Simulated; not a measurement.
# W18TeSe35: results and run times by method

The system is a supercell of composition W18TeSe35 with a charge of −1 per cell. A run at the HSE06 level (54 atoms, 1×1×1 shifted k mesh) finished in 2.1 min, on one NVIDIA H100 GPU and 2 threads of an AMD EPYC 7R13 (Zen 3), building on an earlier run. Every run below took under five minutes.

Cell: 54 atoms, edges of 9.750, 9.750 and 12.826 Å, angles of 90°, 90° and 120°, 19.55 Å³ per atom. Single points with forces, run with an electronic-structure code. Settings: a 1×1×1 shifted k mesh; spin-polarised; total moment held. Each run used one NVIDIA H100 GPU and 2 threads of an AMD EPYC 7R13 (Zen 3).

| Method | Basis | Gap (eV) | Largest force (eV/Å) | Net moment (μB) | Wall time | Notes |
| --- | --- | --- | --- | --- | --- | --- |
| PBE | PAW (an earlier set), 550 eV | 0.03 | 0.017 | 1.00 | 6.6 s |  |
| r²SCAN | PAW (an earlier set), 500 eV | 0.04 | 0.411 | 1.00 | 22 s |  |
| HSE06 | PAW (an earlier set), 420 eV | – | 0.571 | – | 2.1 min | started from an earlier run; also populations, field gradients and analysis of states |

No ratio to PBE is drawn for r²SCAN or HSE06, since the runs differ in settings. At one k point in this cell, the results of HSE06 may be off.

Times are wall-clock times, each measured once on a shared host, where other jobs can slow it. Other jobs may have used the GPU too. The program was a development build of December 2026, and later builds may differ in speed. With spin, its times can include a search for a lower state. Gaps lie between the cell's highest filled and lowest empty level on the k mesh. The 1×1×1 mesh is coarse, and a denser one would cost more. Results belong to these settings; their convergence is not shown here.
